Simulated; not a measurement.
# Timings for C3H9InO2: PBE, CCSD(T) and more

C3H9InO2 has 15 atoms, and is taken here with a charge of +1 and with spin multiplicity 2. A run at the CCSD(T)/def2-TZVPP level (331 basis functions) finished in 3.7 min, on one NVIDIA H100 GPU and 2 threads of an AMD EPYC 7R13 (Zen 3). Every run below took under five minutes.

Neighbour distances: In–O 1.99 Å, In–C 2.12 Å, C–O 1.40 Å, C–H 1.09 to 1.10 Å. Single points, run with an electronic-structure code. Settings: unrestricted; core potential. Each run used one NVIDIA H100 GPU and 2 threads of an AMD EPYC 7R13 (Zen 3).

| Method | Basis | Energy (hartree) | Correlation energy (hartree) | Wall time | Notes |
| --- | --- | --- | --- | --- | --- |
| PBE-D4 | def2-TZVPP (331 functions) | −459.79948 | – | 20 s |  |
| r²SCAN-D4 | def2-TZVPP (331 functions) | −460.03592 | – | 3.0 min |  |
| B3LYP-D4 | def2-TZVPP (331 functions) | −460.19463 | – | 22 s |  |
| PBE0-D4 | def2-TZVPP (331 functions) | −459.79685 | – | 22 s |  |
| ωB97M-V | def2-TZVPP (331 functions) | −459.91484 | – | 35 s |  |
| B2PLYP | def2-TZVPP (331 functions) | −459.66962 | – | 44 s | 9 frozen orbitals |
| MP2 | def2-QZVPP (637 functions) | −459.09172 | −1.49054 | 68 s | 9 frozen orbitals |
| CCSD(T) | def2-TZVPP (331 functions) | −458.91627 | −1.33019 | 3.7 min | 9 frozen orbitals |

No ratio to PBE-D4/def2-TZVPP is drawn for the higher levels, because of different settings or searches for a lower state.

The CCSD(T)/def2-TZVPP run was launched with `dft run in.yaml --threads 2 --pin off --events-out ev --progress --plain --max-ram 32768MiB --backend cuda --devices 0, --max-vram 18GiB`.

Times are wall-clock times, each measured once on a host shared with other jobs, which makes it rough. Other jobs may have used the GPU too. The times of the program are those of a development build of December 2026. Unless noted, its times include a search for a lower state from other starts. The results hold for the settings shown, and need not be converged.
